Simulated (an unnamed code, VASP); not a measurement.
# What PBE and HSE06 cost for In3AlN4

The system is a crystal of composition In3AlN4. A run at the HSE06 level (8 atoms, 4×4×4 k mesh) took 55 s in the unnamed code, on one NVIDIA H100 GPU and 2 threads of an AMD EPYC 7R13 (Zen 3).

Cell: 8 atoms, space group I-42m, edges of 5.903 Å, angles of 131.5°, 131.5° and 70.9°, 14.10 Å³ per atom. Single points with forces and stress, computed with the unnamed code. Settings: no spin polarisation.

| Method | Basis | k mesh | Gap (eV) | Pressure (GPa) | Largest force (eV/Å) | Wall time | Hardware | Notes |
| --- | --- | --- | --- | --- | --- | --- | --- | --- |
| PBE | PAW, 420 eV | 8×8×8 | 0.48 | 4.1 | 0.035 | 19 s | 2 threads, AMD EPYC 7R13 (Zen 3) | also bands on a path and fields on a grid |
| r²SCAN | PAW, 500 eV | 6×6×6 | 0.80 | 0.0 | 0.001 | 17 s | 2 threads, Arm Neoverse V1 |  |
| HSE06 | PAW, 420 eV | 4×4×4 | 1.48 | −1.2 | 0.152 | 55 s | 1 × NVIDIA H100 + 2 threads, AMD EPYC 7R13 (Zen 3) | also bands on a path |
| PBE0 | PAW, 420 eV | 4×4×4 | 2.12 | −1.4 | 0.156 | 51 s | 1 × NVIDIA H100 + 2 threads, AMD EPYC 7R13 (Zen 3) | also bands on a path |

No ratio to PBE is drawn for r²SCAN, HSE06 or PBE0, since the runs differ in hardware and settings.

Starting cell: 8 atoms, space group I-42m, edges of 5.958 Å, angles of 131.6°, 131.6° and 70.9°, 14.49 Å³ per atom. Relaxation of cell and atoms, run with VASP 6.6.1. Settings: plane waves to 660 eV with PAW (Al, In_d, N); a 6×6×6 k mesh; no spin polarisation. r²SCAN result: relaxed volume 14.13 Å³/atom, gap 0.82 eV.

r²SCAN includes a first relaxation with PBE.

Each step of the r²SCAN (VASP) run was launched with `mpirun -np 1 vasp_std > vasp.out`.

Times are wall-clock times, each measured once on a host shared with other jobs, which makes it rough. Other jobs may have used the GPU too. The unnamed code was a development build of December 2026, and later builds may differ in speed. Gaps are read on the k mesh, which can miss the band edges. Results belong to these settings; their convergence is not shown here.
